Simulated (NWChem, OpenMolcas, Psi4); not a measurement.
# What PBE and CCSD(T) cost for Si2H6O2

Si2H6O2 (SMILES O[SiH2][SiH2]O) has 10 atoms, and is taken here as neutral and with spin multiplicity 1. A run at the CCSD(T)/6-31G* level (76 basis functions) needed 16 s in Psi4, on 1 thread of an AMD EPYC 9R45 (Zen 5).

Neighbour distances: Si–Si 2.36 Å, Si–O 1.66 Å, Si–H 1.49 Å, O–H 0.96 Å. Single points, computed with Psi4 1.11. Settings: 6-31G* (76 functions).

| Method | Energy (hartree) | Correlation energy (hartree) | HOMO–LUMO gap (eV) | Wall time | Hardware | Notes |
| --- | --- | --- | --- | --- | --- | --- |
| PBE | −732.57344 | – | 4.48 | 19 s | 1 thread, AMD EPYC 9R45 (Zen 5) | also forces |
| r²SCAN | −732.91754 | – | 5.17 | 28 s | 1 thread, Intel Xeon 6975P-C (Granite Rapids) | also forces |
| HF | −731.10416 | – | 12.90 | 4.2 s | 1 thread, Intel Xeon 6975P-C (Granite Rapids) | also forces |
| B3LYP | −733.09061 | – | 6.24 | 13 s | 1 thread, Intel Xeon 6975P-C (Granite Rapids) | also forces |
| HSE06 | −732.68516 | – | 5.88 | 45 s | 1 thread, Intel Xeon Platinum 8488C (Sapphire Rapids) | also forces |
| PBE0 | −732.64085 | – | 6.65 | 9.9 s | 1 thread, Intel Xeon 6975P-C (Granite Rapids) |  |
| DSD-PBEP86 | −732.15470 | – | – | 13 s | 1 thread, Intel Xeon Platinum 8488C (Sapphire Rapids) | 12 frozen orbitals; density fitting for correlation |
| MP2 | −731.61668 | −0.51252 | – | 3.6 s | 1 thread, Intel Xeon 6975P-C (Granite Rapids) | 12 frozen orbitals |
| MP3 | −731.64319 | −0.53903 | – | 4.2 s | 1 thread, Intel Xeon 6975P-C (Granite Rapids) | 12 frozen orbitals |
| CCSD | −731.65685 | −0.55268 | – | 8.7 s | 1 thread, Intel Xeon 6975P-C (Granite Rapids) | 12 frozen orbitals |
| CCSD(T) | −731.66758 | −0.56342 | – | 16 s | 1 thread, AMD EPYC 9R45 (Zen 5) | 12 frozen orbitals |

At the same numerical settings on the same kind of machine, MP3 took about 1.2 times as long as MP2, and CCSD about 2.4 times. No ratio to MP2 is drawn for CCSD(T), since the runs differ in hardware. MP2 gives 91 % of the correlation energy of CCSD(T).

The geometry is the same as above. Single points, computed with OpenMolcas 26.06. Settings: 6-31G* (76 functions). Hardware for each run: 1 thread of an Intel Xeon 6975P-C (Granite Rapids).

| Method | Energy (hartree) | Correlation energy (hartree) | HOMO–LUMO gap (eV) | Notes |
| --- | --- | --- | --- | --- |
| PBE | −732.57344 | – | 4.48 | also forces |
| r²SCAN | −732.91757 | – | 5.17 | also forces |
| HF | −731.10416 | – | 12.90 | also forces |
| PBE0 | −732.64085 | – | 6.65 | also forces |
| B2PLYP | −732.64031 | – | – | 12 frozen orbitals |
| MP2 | −731.61668 | −0.51252 | – | 12 frozen orbitals |
| CCSD(T) | −731.66758 | −0.56342 | – | 12 frozen orbitals |

MP2 gives 91 % of the correlation energy of CCSD(T).

The geometry is the same as above. Single points, run with NWChem 7.3.0. Settings: 6-31G* (76 functions). Each one ran with 1 thread of an AMD EPYC 7R43 (Zen 3).

| Method | Energy (hartree) | Correlation energy (hartree) | HOMO–LUMO gap (eV) | Notes |
| --- | --- | --- | --- | --- |
| PBE | −732.57344 | – | 4.48 | also forces |
| HF | −731.10416 | – | 12.90 | also forces |
| B3LYP | −733.09061 | – | – | also forces |
| MP2 | −731.61668 | −0.51252 | – | 12 frozen orbitals; also forces |
| CCSD(T) | −731.66758 | −0.56342 | – | 12 frozen orbitals |

At the same numerical settings on the same kind of machine, B3LYP took about as long as PBE. No ratio to PBE is drawn for MP2 or CCSD(T), since the runs differ in settings. MP2 gives 91 % of the correlation energy of CCSD(T).

The CCSD(T) (Psi4) run was launched with `python calc.py`.

Each time is the wall time of a single run on a host shared with other jobs, which makes it rough. The results hold for the settings shown, and need not be converged.
